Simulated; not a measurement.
# How long does HSE06 take for Li16SrNb15O47?

The system is a supercell of composition Li16SrNb15O47 with a charge of −1 per cell. A run at the HSE06 level (79 atoms, 1×1×1 k mesh) took 80 s, on 8 threads of an Arm Neoverse V2, building on an earlier run.

Cell: 79 atoms, edges of 11.101 Å, angles of 55.7°, 11.04 Å³ per atom. Single points with forces, run with an electronic-structure code. Settings: a 1×1×1 k mesh; no spin polarisation. Each one ran with 8 threads of an Arm Neoverse V2.

| Method | Basis | Gap (eV) | Largest force (eV/Å) | Wall time | Notes |
| --- | --- | --- | --- | --- | --- |
| PBE | PAW (an earlier set), 420 eV | 3.22 | 0.033 | 2.7 s | started from an earlier run |
| r²SCAN | PAW (an earlier set), 500 eV | 3.60 | 0.323 | 12 s |  |
| HSE06 | PAW (an earlier set), 420 eV | 4.68 | 0.924 | 80 s | started from an earlier run; also populations and analysis of states |

No ratio to PBE is drawn for r²SCAN or HSE06, since the runs differ in settings. The gap is 1.46 eV wider with HSE06 than with PBE.

The HSE06 run was launched with `dft run input.yaml --threads 8 --pin off --max-ram 18841MiB --backend cpu --events-out ev --progress --plain --runs-dir out`.

Times are wall-clock times, each measured once on a host shared with other jobs, which makes it rough. The times of the program are those of a development build of December 2026. Gaps lie between the cell's highest filled and lowest empty level on the k mesh. The 1×1×1 mesh is coarse, and a denser one would cost more. Results belong to these settings; their convergence is not shown here.
